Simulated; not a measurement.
# The cost of calculations on C4N4Si

C4N4Si has 9 atoms, and is taken here with a charge of +1 and with spin multiplicity 2. A run at the CCSD(T)/def2-TZVPP level (290 basis functions) finished in 1.9 min, on one NVIDIA H100 GPU and 2 threads of an AMD EPYC 7R13 (Zen 3). Every run below took under five minutes.

Neighbour distances: Si–C 1.82 Å, C–N 1.15 Å. Single points, computed with an electronic-structure code. Settings: unrestricted. Each one ran with one NVIDIA H100 GPU and 2 threads of an AMD EPYC 7R13 (Zen 3).

| Method | Basis | Energy (hartree) | Correlation energy (hartree) | Wall time | Notes |
| --- | --- | --- | --- | --- | --- |
| PBE-D4 | def2-TZVPP (290 functions) | −660.00174 | – | 60 s |  |
| r²SCAN-D4 | def2-TZVPP (290 functions) | −660.32838 | – | 66 s |  |
| B3LYP-D4 | def2-TZVPP (290 functions) | −660.58392 | – | 92 s |  |
| PBE0-D4 | def2-TZVPP (290 functions) | −659.98320 | – | 81 s |  |
| ωB97M-V | def2-TZVPP (290 functions) | −660.42278 | – | 3.8 min |  |
| B2PLYP | def2-TZVPP (290 functions) | −660.15010 | – | 68 s | 13 frozen orbitals |
| MP2 | def2-QZVPP (526 functions) | −659.34873 | −1.44490 | 3.3 min | 13 frozen orbitals |
| CCSD(T) | def2-TZVPP (290 functions) | −659.33569 | −1.45473 | 1.9 min | 13 frozen orbitals |

No ratio to PBE-D4/def2-TZVPP is drawn for the higher levels, because of different settings or searches for a lower state.

The CCSD(T)/def2-TZVPP run was launched with `dft run in.yaml --threads 2 --pin off --events-out ev --progress --plain --max-ram 32768MiB --backend cuda --devices 0, --max-vram 18GiB`.

Each time is the wall time of a single run on a shared host, where other jobs can slow it. Other jobs may have used the GPU too. The times of the program are those of a development build of December 2026. Unless noted, its times include a search for a lower state from other starts. The results hold for the settings shown, and need not be converged.
